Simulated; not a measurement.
# CHCuFSi: results and run times by method

CHCuFSi has 5 atoms, and is taken here with a charge of +1 and with spin multiplicity 1. A run at the CCSD(T)/def2-TZVP level (150 basis functions) needed 83 s, on 1 thread of an Arm Neoverse V2.

Neighbour distances include: Cu–Si 2.23 Å, Cu–C 1.93 Å, Si–C 1.86 Å, C–F 1.35 Å. Single points, computed with an electronic-structure code. Each one ran with 1 thread of an Arm Neoverse V2.
- PBE0 (def2-TZVPD, 177 functions; also forces): 9.0 s; energy −2067.77812 hartree, HOMO–LUMO gap 4.18 eV
- CCSD(T) (def2-TZVP, 150 functions; 12 frozen orbitals): 83 s; energy −2066.61386 hartree, correlation energy −1.14222 hartree

No ratio is drawn from the two times, since the runs differ in settings.

Another geometry was used too. Neighbour distances include: Cu–Si 2.36 Å, Cu–C 2.10 Å, Si–C 1.84 Å, C–F 1.35 Å. Single point, run with an electronic-structure code. Settings: def2-SVP (82 functions); no search from other starts. r²SCAN-D4 took 2.8 s on 1 thread of an Arm Neoverse V2. Result: energy −2067.67701 hartree.

The CCSD(T)/def2-TZVP run was launched with `dft run input.yaml --threads 1 --pin off --max-ram 2610MiB --events-out events.jsonl --progress --plain --runs-dir runs`.

Each time is the wall time of a single run on a shared host, where other jobs can slow it. The times of the program are those of a development build of December 2026. Unless noted, its times include a search for a lower state from other starts. The results hold for the settings shown, and need not be converged.
